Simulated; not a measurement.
# The cost of calculations on GeSO2

GeSO2 (SMILES [O]1[S+]2[O][Ge-]12) has 4 atoms, and is taken here as neutral and with spin multiplicity 1. A run at the CCSD(T)/def2-TZVPP level (152 basis functions) took 2.6 min, on 1 thread of an AMD EPYC (Zen 3). Every run below took under five minutes.

Neighbour distances: Ge–S 2.65 Å, Ge–O 1.88 Å, S–O 1.67 Å. Single points, computed with an electronic-structure code. Hardware for each run: 1 thread of an AMD EPYC (Zen 3).
- PBE0 (def2-TZVPD, 180 functions; also forces): 20 s; energy −2625.16079 hartree, HOMO–LUMO gap 3.77 eV, dipole 1.88 D
- CCSD(T) (def2-TZVPP, 152 functions; 16 frozen orbitals): 2.6 min; energy −2623.59185 hartree, correlation energy −0.91435 hartree

No cost ratio is given, since the runs differ in settings.

Another geometry was used too. Neighbour distances: Ge–S 2.59 Å, Ge–O 1.86 Å, S–O 1.65 Å. Single point, run with an electronic-structure code. Settings: def2-SVP (78 functions); no search from other starts. r²SCAN-D4 took 3.9 s on 1 thread of an AMD EPYC (Zen 3). Result: energy −2625.01433 hartree.

The CCSD(T)/def2-TZVPP run was launched with `dft run input.yaml --threads 1 --pin off --max-ram 2610MiB --events-out events.jsonl --progress --plain --runs-dir runs`.

Times are wall-clock times, each measured once on a host shared with other jobs, which makes it rough. The program was a development build of December 2026, and later builds may differ in speed. Unless noted, its times include a search for a lower state from other starts. The results hold for the settings shown, and need not be converged.
